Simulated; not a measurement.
# Timings for AgSiH3F: PBE, CCSD(T) and more

AgSiH3F (SMILES F[SiH3].[Ag+]) has 6 atoms, and is taken here with a charge of +1 and with spin multiplicity 1. A run at the CCSD(T)/def2-TZVPPD level (195 basis functions) finished in 49 s, on 4 threads of an Intel Xeon Platinum 8259CL (Cascade Lake). Every run below took under a minute.

Neighbour distances: Si–F 1.67 Å, Si–H 1.47 Å. No bond of normal length joins Ag and SiH3F, which come within 2.54 Å. Single points, run with an electronic-structure code. Settings: def2-TZVPPD (195 functions); core potential. Each run used 4 threads of an Intel Xeon Platinum 8259CL (Cascade Lake).

| Method | Energy (hartree) | Correlation energy (hartree) | HOMO–LUMO gap (eV) | Wall time | Notes |
| --- | --- | --- | --- | --- | --- |
| PBE-D4 | −537.71038 | – | – | 1.8 s |  |
| r²SCAN-D4 | −537.93155 | – | – | 2.6 s |  |
| B3LYP-D4 | −538.04347 | – | – | 2.2 s |  |
| PBE0-D4 | −537.73527 | – | 4.64 | 2.0 s |  |
| ωB97M-V | −537.84761 | – | – | 5.5 s |  |
| CCSD(T) | −537.16742 | −1.02770 | – | 49 s | 6 frozen orbitals |

On like hardware and at like settings, r²SCAN-D4 took about 1.4 times as long as PBE-D4, ωB97M-V about 3.0 times and CCSD(T) about 27 times.

The CCSD(T) run was launched with `dft run in.yaml --threads 4 --pin off --events-out ev --progress --plain --max-ram 9574MiB`.

Times are wall-clock times, each measured once on a host shared with other jobs, which makes it rough. The program was a development build of December 2026, and later builds may differ in speed. Unless noted, its times include a search for a lower state from other starts. Results belong to these settings; their convergence is not shown here.
